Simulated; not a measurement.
# How long does r²SCAN take for GeAs2?

The system is a crystal of composition GeAs2. A run at the r²SCAN level (6 atoms, 8×8×8 k mesh) took 74 s, on 1 thread of an Intel Xeon at 2.7 GHz. Every run below took under five minutes.

Starting cell: 6 atoms, space group Ibam, edges of 6.373 Å, angles of 140.5°, 76.7° and 117.3°, 23.79 Å³ per atom. Relaxation of cell and atoms, computed with an electronic-structure code. Settings: plane waves to 420 eV with PAW; an 8×8×8 k mesh; no spin polarisation. PBE took 3.7 min on 1 thread of an Intel Xeon at 2.7 GHz. Result: relaxed volume 24.18 Å³/atom, no gap.

Another cell: 6 atoms, space group Ibam, edges of 6.472 Å, angles of 141.5°, 75° and 118.4°, 24.18 Å³ per atom. Single point with forces and stress, run with an electronic-structure code. Settings: plane waves to 500 eV with PAW; an 8×8×8 k mesh; no spin polarisation. r²SCAN took 74 s on 1 thread of an Intel Xeon at 2.7 GHz. Result: no gap, pressure −1.8 GPa, largest force 0.473 eV/Å.

The r²SCAN run was launched with `dft run input.yaml --threads 1 --pin off --max-ram 2560MiB --backend cpu --events-out ev --progress --plain --runs-dir out`.

Times are wall-clock times, each measured once on a host shared with other jobs, which makes it rough. The program was a development build of December 2026, and later builds may differ in speed. The results hold for the settings shown, and need not be converged.
